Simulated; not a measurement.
How long does r²SCAN take for AlSiHSeO?

AlSiHSeO has 5 atoms, and is taken here as neutral and with spin multiplicity 1. A run at the r²SCAN-D4/def2-SVP level (87 basis functions) took 1.9 s, on 2 threads of an AMD EPYC 7R43 (Zen 3). Every run below took under ten seconds.

Neighbour distances: Al–Se 2.19 Å, Al–Si 2.54 Å, Si–O 1.50 Å, Al–H 1.56 Å. Single points, computed with an electronic-structure code. Hardware for each run: 2 threads of an AMD EPYC 7R43 (Zen 3).

Method     Basis                    Energy (hartree)  HOMO–LUMO gap (eV)  Wall time  Notes
r²SCAN-D4  def2-SVP (87 functions)  −3008.69960       1.68                1.9 s      no search from other starts
HF         STO-3G (42 functions)    −2972.54628       –                   0.35 s

No cost ratio is given, since the runs differ in settings.

The r²SCAN-D4/def2-SVP run was launched with:
    dft run input.yaml --threads 2 --pin off --max-ram 4350MiB --events-out events.jsonl --progress --plain --runs-dir runs

Each time is the wall time of a single run on a shared host, where other jobs can slow it. The times of the program are those of a development build of December 2026. Unless noted, its times include a search for a lower state from other starts. The results hold for the settings shown, and need not be converged.
